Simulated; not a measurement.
Cu14In16Ga2Se32 at 2 levels of theory: results, times and hardware

The system is a supercell of composition Cu14In16Ga2Se32. A run at the HSE06 level (64 atoms, 1×1×1 shifted k mesh) finished in 1.9 min, on one NVIDIA H100 GPU and 4 threads of an AMD EPYC 7R13 (Zen 3). Every run below took under five minutes.

Cell: 64 atoms, edges of 11.525, 11.525 and 11.596 Å, angles of 90°, 24.07 Å³ per atom. Single points with forces, populations and analysis of states, run with an electronic-structure code. Settings: a 1×1×1 shifted k mesh; no spin polarisation; symmetry off. Each run used one NVIDIA H100 GPU and 4 threads of an AMD EPYC 7R13 (Zen 3).

Method  Basis        Gap (eV)  Largest force (eV/Å)  Wall time
r²SCAN  PAW, 500 eV  1.11      0.202                 22 s
HSE06   PAW, 420 eV  1.59      0.506                 1.9 min

No cost ratio is given, since the runs differ in settings.

The HSE06 run was launched with:
    dft run in.yaml --threads 4 --pin off --max-ram 61750MiB --runs-dir r --events-out ev --progress --plain --backend cuda --devices 0, --max-vram 37GiB

Each time is the wall time of a single run on a host shared with other jobs, which makes it rough. Other jobs may have used the GPU too. The program was a development build of December 2026, and later builds may differ in speed. Gaps lie between the cell's highest filled and lowest empty level on the k mesh. Results belong to these settings; their convergence is not shown here.
